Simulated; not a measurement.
# CH5NZn: results and run times by method

CH5NZn has 8 atoms, and is taken here as neutral and with spin multiplicity 3, which need not be its ground state. A run at the CCSD(T)/def2-TZVP level (140 basis functions) took 66 s, on 2 threads of an Intel Xeon 6975P-C (Granite Rapids).

Neighbour distances: Zn–N 2.17 Å, C–N 1.40 Å, Zn–H 1.56 to 1.59 Å, C–H 1.11 Å. Single point, run with an electronic-structure code. Settings: def2-TZVP (140 functions); unrestricted. CCSD(T) (7 frozen orbitals) took 66 s on 2 threads of an Intel Xeon 6975P-C (Granite Rapids). Result: energy −1873.94563 hartree, correlation energy −0.97895 hartree.

Another geometry was used too. Neighbour distances: Zn–N 1.89 Å, C–N 1.36 Å, Zn–H 1.51 Å, C–H 1.10 Å. Single point, computed with an electronic-structure code. Settings: def2-SVP (84 functions); unrestricted; no search from other starts. r²SCAN-D4 took 1.9 s on 2 threads of an Intel Xeon 6975P-C (Granite Rapids). Result: energy −1874.71403 hartree.

The CCSD(T)/def2-TZVP run was launched with `dft run input.yaml --threads 2 --pin off --max-ram 5220MiB --events-out events.jsonl --progress --plain --runs-dir runs`.

Times are wall-clock times, each measured once on a host shared with other jobs, which makes it rough. The times of the program are those of a development build of December 2026. Unless noted, its times include a search for a lower state from other starts. Results belong to these settings; their convergence is not shown here.
